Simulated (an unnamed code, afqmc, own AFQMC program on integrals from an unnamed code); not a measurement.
# What PBE and CCSD(T) cost for TiCl

TiCl has 2 atoms, and is taken here with a charge of +1 and with spin multiplicity 5, which need not be its ground state. A run at the CCSD(T)/def2-QZVPP level (163 basis functions) needed 3.5 min in the unnamed code, on one NVIDIA H100 GPU and 2 threads of an AMD EPYC 7R13 (Zen 3).

No bond of normal length joins Ti and Cl, which come within 3.28 Å. Single points, computed with the unnamed code. Settings: unrestricted.

| Method | Basis | Energy (hartree) | Correlation energy (hartree) | Wall time | Hardware | Notes |
| --- | --- | --- | --- | --- | --- | --- |
| PBE | def2-SVP (49 functions) | −1308.58166 | – | 2.1 min | 1 thread, Arm Neoverse V1 |  |
| r²SCAN | def2-SVP (49 functions) | −1308.95054 | – | 1.7 min | 1 thread, AMD EPYC 7R13 (Zen 3) |  |
| HF | def2-SVP (49 functions) | −1307.41347 | – | 10 s | 1 thread, Arm Neoverse V1 |  |
| B3LYP | def2-SVP (49 functions) | −1309.04006 | – | 46 s | 1 thread, Arm Neoverse V1 |  |
| CAM-B3LYP | def2-SVP (49 functions) | −1309.05460 | – | 74 s | 1 thread, Arm Neoverse V1 |  |
| PBE0 | def2-SVP (49 functions) | −1308.66053 | – | 24 s | 1 thread, AMD EPYC 7R13 (Zen 3) |  |
| PBE-QIDH | def2-SVP (49 functions) | −1308.34832 | – | 1.9 min | 1 thread, Arm Neoverse V1 | 14 frozen orbitals |
| MP2 | def2-SVP (49 functions) | −1307.53093 | −0.11747 | 26 s | 1 thread, Arm Neoverse V1 | 14 frozen orbitals |
| RPA@PBE | def2-SVP (49 functions) | −1307.66202 | −0.27816 | 2.7 min | 1 thread, Arm Neoverse V1 | 14 frozen orbitals |
| CCSD(T) | def2-SVP (49 functions) | −1307.55195 | −0.13848 | 1.8 min | 1 thread, Arm Neoverse V1 | 14 frozen orbitals; also forces |
| CCSD(T) | def2-QZVPP (163 functions) | −1307.93269 | −0.22487 | 3.5 min | 1 × NVIDIA H100 + 2 threads, AMD EPYC 7R13 (Zen 3) | 14 frozen orbitals |
| CCSDT(Q) | def2-SVP (49 functions) | −1307.55245 | −0.13897 | 3.8 min | 1 thread, Arm Neoverse V1 | 14 frozen orbitals |

No ratio to PBE/def2-SVP is drawn for the higher levels, because of different hardware or settings or searches for a lower state. CCSDT(Q)/def2-SVP lies 0.50 millihartree below CCSD(T)/def2-SVP.

The geometry is the same as above. Single point, computed with afqmc (an in-house AFQMC program). Settings: def2-SVP (49 functions); unrestricted; 10 correlated electrons; integrals made beforehand. AFQMC/CISD (phaseless, with the CISD trial state; statistical error 0.05 millihartree) result: energy −1307.55204 hartree.

The CCSD(T)/def2-QZVPP run was launched with `dft run in.yaml --threads 2 --pin off --events-out ev --progress --plain --max-ram 24576MiB --backend cuda --devices 0, --max-vram 18GiB`.

Each time is the wall time of a single run on a shared host, where other jobs can slow it. Other jobs may have used the GPU too. The unnamed code was a development build of December 2026, and later builds may differ in speed. Unless noted, its times include a search for a lower state from other starts. Results belong to these settings; their convergence is not shown here.
